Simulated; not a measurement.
# The cost of calculations on SrS

The system is a periodic cell of composition SrS. A run at the HSE06 level (64 atoms, 1×1×1 k mesh) took 52 s, on one NVIDIA H100 GPU and 4 threads of an AMD EPYC 7R13 (Zen 3). Every run below took under a minute.

Cell: 64 atoms, space group Fm-3m, edges of 11.939 Å, angles of 90°, 26.59 Å³ per atom. Single points with forces, populations and analysis of states, run with an electronic-structure code. Settings: a 1×1×1 k mesh; no spin polarisation. Each run used one NVIDIA H100 GPU and 4 threads of an AMD EPYC 7R13 (Zen 3).
- r²SCAN (plane waves to 500 eV with PAW): 11 s; gap 2.81 eV
- HSE06 (plane waves to 420 eV with PAW): 52 s; gap 3.38 eV

No cost ratio is given, since the runs differ in settings.

The HSE06 run was launched with `dft run in.yaml --threads 4 --pin off --max-ram 42750MiB --runs-dir r --events-out ev --progress --plain --backend cuda --devices 0, --max-vram 37GiB`.

Each time is the wall time of a single run on a host shared with other jobs, which makes it rough. Other jobs may have used the GPU too. The program was a development build of December 2026, and later builds may differ in speed. Gaps are read on the k mesh, which can miss the band edges. The results hold for the settings shown, and need not be converged.
